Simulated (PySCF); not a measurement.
How long does CCSD(T) take for GeNH2Br3?

GeNH2Br3 has 7 atoms, and is taken here as neutral and with spin multiplicity 1. A run at the CCSD(T)/def2-SVP level (152 basis functions) took 3.1 min in PySCF, on 2 threads of an Arm Neoverse V1. Every run below took under five minutes.

Neighbour distances: Ge–Br 2.28 to 2.30 Å, Ge–N 1.81 Å, N–H 1.01 Å. Single points, run with PySCF 2.14.0. Settings: density fitting. Each run used 2 threads of an Arm Neoverse V1.

Method     Basis                       Energy (hartree)  Correlation energy (hartree)  HOMO–LUMO gap (eV)  Dipole (D)  Wall time  Notes
PBE-D4     def2-TZVPP (251 functions)  −9854.08131       –                             4.05                2.07        42 s
SVWN5      def2-TZVPP (251 functions)  −9841.39433       –                             3.92                2.13        31 s
r²SCAN-D4  def2-TZVPP (251 functions)  −9855.53384       –                             4.58                2.13        75 s
B3LYP-D4   def2-TZVPP (251 functions)  −9855.75263       –                             5.77                2.07        43 s
PBE0-D4    def2-TZVPP (251 functions)  −9854.40555       –                             6.35                2.09        43 s
ωB97M-V    def2-TZVPP (251 functions)  −9855.04948       –                             10.57               2.07        2.2 min
B2PLYP     def2-TZVPP (251 functions)  −9853.94746       –                             –                   –           45 s       52 frozen orbitals
MP2        def2-TZVPP (251 functions)  −9849.36002       −0.93929                      –                   –           22 s       52 frozen orbitals
CCSD(T)    def2-SVP (152 functions)    −9847.93561       −0.80142                      –                   –           3.1 min    52 frozen orbitals

At the same numerical settings on the same kind of machine, ωB97M-V/def2-TZVPP took about 3.2 times as long as PBE-D4/def2-TZVPP, B2PLYP/def2-TZVPP about 1.1 times and MP2/def2-TZVPP about 0.52 times. A ratio under one can come from fewer iterations or a quieter host. No ratio to PBE-D4/def2-TZVPP is drawn for CCSD(T)/def2-SVP, since the runs differ in settings.

The CCSD(T)/def2-SVP run was launched with:
    python input.py

Each time is the wall time of a single run on a host shared with other jobs, which makes it rough. The results hold for the settings shown, and need not be converged.
